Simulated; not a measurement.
What PBE and PBE0 cost for Al17As17H40

Al17As17H40 has 74 atoms, and is taken here with a charge of −1 and with spin multiplicity 2. A run at the PBE0-D4/def2-SVP level (1050 basis functions) took 37 s, on one NVIDIA H100 GPU and 11 threads of an AMD EPYC 7R13 (Zen 3). Every run below took under a minute.

Neighbour distances: Al–As 2.42 to 2.58 Å, As–H 1.52 to 1.53 Å, Al–H 1.60 to 1.62 Å. Single points, computed with an electronic-structure code. Settings: def2-SVP (1050 functions); unrestricted; no search from other starts; density fitting. Each run used one NVIDIA H100 GPU and 11 threads of an AMD EPYC 7R13 (Zen 3).

Method   Energy (hartree)  Wall time  Notes
PBE-D4   −42142.50529      15 s       started from an earlier run
B97M-V   −42142.53834      28 s       started from an earlier run
PBE0-D4  −42144.11257      37 s

No ratio to PBE-D4 is drawn for B97M-V or PBE0-D4, because of different settings or a start from an earlier run.

The PBE0-D4 run was launched with:
    dft run in.yaml --threads 11 --pin off --events-out ev --progress --plain --max-ram 174080MiB --backend cuda --devices 0, --max-vram 75GiB

Each time is the wall time of a single run on a shared host, where other jobs can slow it. The program was a development build of December 2026, and later builds may differ in speed. The results hold for the settings shown, and need not be converged.
